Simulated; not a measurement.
# What r²SCAN and PBE0 cost for InAlH4

InAlH4 has 6 atoms, and is taken here as neutral and with spin multiplicity 3, which need not be its ground state. A run at the PBE0/def2-TZVPD level (135 basis functions) finished in 57 s, on 2 threads of an Arm Neoverse V1.

Neighbour distances: In–Al 2.69 Å, Al–H 1.58 to 1.67 Å. Single point, computed with an electronic-structure code. Settings: def2-TZVPD (135 functions); unrestricted; core potential. PBE0 took 57 s on 2 threads of an Arm Neoverse V1. Result: energy −434.70823 hartree.

Another geometry was used too. Neighbour distances: In–Al 2.82 Å, Al–H 1.55 to 1.68 Å. Single point, run with an electronic-structure code. Settings: def2-SVP (64 functions); unrestricted; no search from other starts; core potential. r²SCAN-D4 took 6.3 s on 2 threads of an Arm Neoverse V1. Result: energy −434.77278 hartree.

The PBE0/def2-TZVPD run was launched with `dft run input.yaml --threads 2 --pin off --max-ram 4350MiB --events-out events.jsonl --progress --plain --runs-dir runs`.

Each time is the wall time of a single run on a host shared with other jobs, which makes it rough. The times of the program are those of a development build of December 2026. Unless noted, its times include a search for a lower state from other starts. Results belong to these settings; their convergence is not shown here.
